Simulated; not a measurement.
# C3H10O4Ti at 10 levels of theory: results, times and hardware

C3H10O4Ti has 18 atoms, and is taken here as neutral and with spin multiplicity 1. A run at the CCSD(T)/def2-SVP level (167 basis functions) finished in 56 s, on 8 threads of an Intel Xeon Platinum 8259CL (Cascade Lake).

Neighbour distances: Ti–O 1.73 to 1.83 Å, C–C 1.41 to 1.47 Å, O–H 0.96 Å, C–H 1.09 to 1.26 Å. No bond of normal length joins TiH3O4 and C3H7, which come within 1.44 Å. The geometry comes from a search for a transition state. Single points, run with an electronic-structure code. Each one ran with 8 threads of an Intel Xeon Platinum 8259CL (Cascade Lake).

| Method | Basis | Energy (hartree) | Dipole (D) | Wall time | Notes |
| --- | --- | --- | --- | --- | --- |
| LDA | def2-TZVPP | −1265.74801 | 2.46 | 4.1 s | also forces |
| PBE-D4 | def2-TZVPP | −1270.35770 | 2.56 | 5.8 s | also forces |
| B97M-V | def2-TZVPP | −1270.72412 | 2.90 | 17 s | also forces |
| r²SCAN-D4 | def2-TZVPP | −1270.79538 | 2.74 | 8.2 s | also forces |
| B3LYP-D4 | def2-TZVPP | −1271.07592 | 2.89 | 11 s | also forces |
| PBE0-D4 | def2-TZVPP | −1270.35781 | 2.89 | 12 s | also forces |
| ωB97M-V | def2-TZVPP | −1270.79513 | 3.06 | 21 s | also forces |
| PBE-QIDH | def2-TZVPP | −1270.17173 | – | 14 s |  |
| MP2 | def2-TZVPP | −1269.50970 | – | 12 s |  |
| CCSD(T) | def2-SVP (167 functions) | −1268.53811 | – | 56 s |  |

On like hardware and at like settings, r²SCAN-D4/def2-TZVPP took about 1.4 times as long as PBE-D4/def2-TZVPP, and ωB97M-V/def2-TZVPP about 3.7 times. No ratio to PBE-D4/def2-TZVPP is drawn for PBE-QIDH/def2-TZVPP, MP2/def2-TZVPP or CCSD(T)/def2-SVP, since the runs differ in settings.

The CCSD(T)/def2-SVP run was launched with `dft run input.yaml --threads 8 --pin off --max-ram 18432MiB --backend cpu --events-out ev --progress --plain --runs-dir out`.

Each time is the wall time of a single run on a host shared with other jobs, which makes it rough. The times of the program are those of a development build of December 2026. Unless noted, its times include a search for a lower state from other starts. The results hold for the settings shown, and need not be converged.
